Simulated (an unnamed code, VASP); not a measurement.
# How long does r²SCAN take for B2O3?

The system is a crystal of composition B2O3. A relaxation of cell and atoms at the r²SCAN+rVV10 level (10 atoms, 10×10×4 k mesh) needed 5.3 min in the unnamed code, on 4 threads of an Arm Neoverse V1.

Starting cell: 10 atoms, space group C2/m, edges of 7.945, 7.945 and 6.620 Å, angles of 80.7°, 80.7° and 17.4°, 12.30 Å³ per atom. Relaxation of cell and atoms, computed with the unnamed code. Further output: fields on a grid. Settings: plane waves to 500 eV with PAW; a 10×10×4 k mesh; no spin polarisation. r²SCAN+rVV10 took 5.3 min on 4 threads of an Arm Neoverse V1. Result: relaxed volume 9.99 Å³/atom, gap 4.86 eV.

The cell is the same as at the start above. Single point with forces and stress, run with VASP 6.6.1. Settings: plane waves to 600 eV with PAW (B, O); an 8×8×4 k mesh; no spin polarisation; PBEsol, with 1 MPI rank on an Intel Xeon (Emerald Rapids). Result: gap 4.08 eV, pressure 0.2 GPa, largest force 0.048 eV/Å.

The r²SCAN+rVV10 run was launched with `dft run input.yaml --threads 4 --pin off --max-ram 4608MiB --backend cpu --events-out ev --progress --plain --runs-dir out`.

Each time is the wall time of a single run on a shared host, where other jobs can slow it. The unnamed code was a development build of December 2026, and later builds may differ in speed. Gaps are read on the k mesh, which can miss the band edges. Results belong to these settings; their convergence is not shown here.
